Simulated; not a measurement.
# CH9AlSi2 at 2 levels of theory: results, times and hardware

CH9AlSi2 (SMILES [SiH2+][AlH2-][CH2][SiH3]) has 13 atoms, and is taken here as neutral and with spin multiplicity 1. A run at the r²SCAN-D4/def2-SVP level (113 basis functions) finished in 2.1 s, on 2 threads of an Arm Neoverse V2. Every run below took under ten seconds.

Neighbour distances include: Al–Si 2.52 Å, Si–C 1.89 Å, Al–C 2.02 Å, Si–H 1.46 to 1.50 Å. Single points, computed with an electronic-structure code. Hardware for each run: 2 threads of an Arm Neoverse V2.
- r²SCAN-D4 (def2-SVP, 113 functions; no search from other starts): 2.1 s; energy −864.45016 hartree
- HF (STO-3G, 41 functions): 0.19 s; energy −852.79746 hartree

No ratio is drawn from the two times, since the runs differ in settings.

The r²SCAN-D4/def2-SVP run was launched with `dft run input.yaml --threads 2 --pin off --max-ram 4350MiB --events-out events.jsonl --progress --plain --runs-dir runs`.

Times are wall-clock times, each measured once on a shared host, where other jobs can slow it. The program was a development build of December 2026, and later builds may differ in speed. Unless noted, its times include a search for a lower state from other starts. The results hold for the settings shown, and need not be converged.
